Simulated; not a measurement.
# What PBE and PBE0 cost for Ru3

Ru3 has 3 atoms, and is taken here with a charge of −1 and with spin multiplicity 2. A run at the PBE0-D4/def2-TZVPD level (120 basis functions) took 3.5 min, on 4 threads of an Arm Neoverse V2. Every run below took under five minutes.

Neighbour distances: Ru–Ru 2.26 Å. Single points, computed with an electronic-structure code. Settings: def2-TZVPD (120 functions); unrestricted; core potential. Each one ran with 4 threads of an Arm Neoverse V2.

| Method | Energy (hartree) | Wall time | Notes |
| --- | --- | --- | --- |
| PBE-D4 | −284.73940 | 7.5 s | no search from other starts; started from an earlier run |
| r²SCAN-D4 | −284.74579 | 16 s | no search from other starts; started from an earlier run |
| PBE0-D4 | −284.54656 | 3.5 min |  |

No ratio to PBE-D4 is drawn for r²SCAN-D4 or PBE0-D4, because of different settings or a start from an earlier run. The highest filled level lies above zero in at least one run, where the extra charge is then held only by the finite basis. ⟨S²⟩ of the unrestricted determinant reaches 3.88, against 0.75 for a pure spin state.

The PBE0-D4 run was launched with `dft run in.yaml --threads 4 --pin off --events-out ev --progress --plain --max-ram 3916MiB`.

Each time is the wall time of a single run on a shared host, where other jobs can slow it. The program was a development build of December 2026, and later builds may differ in speed. Unless noted, its times include a search for a lower state from other starts. The results hold for the settings shown, and need not be converged.
